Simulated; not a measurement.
# What PBE and CCSD(T) cost for GeSO

GeSO has 3 atoms, and is taken here with a charge of +1 and with spin multiplicity 4, which need not be its ground state. A run at the CCSD(T)/def2-SVP level (64 basis functions) needed 49 s, on 1 thread of an AMD EPYC 7B13 (Zen 3).

Neighbour distances: Ge–S 2.32 Å, Ge–O 1.73 Å. Single points, computed with an electronic-structure code. Hardware for each run: 1 thread of an AMD EPYC 7B13 (Zen 3).

| Method | Basis | Energy (hartree) | Correlation energy (hartree) | Wall time | Notes |
| --- | --- | --- | --- | --- | --- |
| PBE | cc-pVDZ (59 functions) | −2549.42687 | – | 8.5 s | unrestricted |
| r²SCAN | cc-pVDZ (59 functions) | −2549.90137 | – | 14 s | unrestricted; also forces |
| HF | cc-pVDZ (59 functions) | −2547.37603 | – | 11 s | unrestricted |
| B3LYP | cc-pVDZ (59 functions) | −2550.03416 | – | 3.9 s | unrestricted |
| BHLYP | cc-pVDZ (59 functions) | −2549.91362 | – | 6.5 s | unrestricted |
| CAM-B3LYP | cc-pVDZ (59 functions) | −2550.07009 | – | 6.5 s | unrestricted |
| B2PLYP | cc-pVDZ (59 functions) | −2549.35810 | – | 9.0 s | 20 frozen orbitals; unrestricted |
| MP2 | cc-pVDZ (59 functions) | −2565.79914 | −0.30849 | 20 s | 20 frozen orbitals; restricted open-shell; scalar-relativistic |
| RPA@PBE | cc-pVDZ (59 functions) | −2547.88686 | −0.60112 | 11 s | 20 frozen orbitals; unrestricted |
| CCSD(T) | def2-SVP (64 functions) | −2547.30841 | −0.36249 | 49 s | 20 frozen orbitals; unrestricted |

No ratio to PBE/cc-pVDZ is drawn for the higher levels, because of different settings or searches for a lower state. The T1 diagnostic reaches 0.079, so coupled cluster is less dependable here than usual.

The CCSD(T)/def2-SVP run was launched with `dft run in.yaml --threads 1 --pin off --events-out ev --progress --plain --max-ram 2393MiB`.

Times are wall-clock times, each measured once on a shared host, where other jobs can slow it. The times of the program are those of a development build of December 2026. Unless noted, its times include a search for a lower state from other starts. Results belong to these settings; their convergence is not shown here.
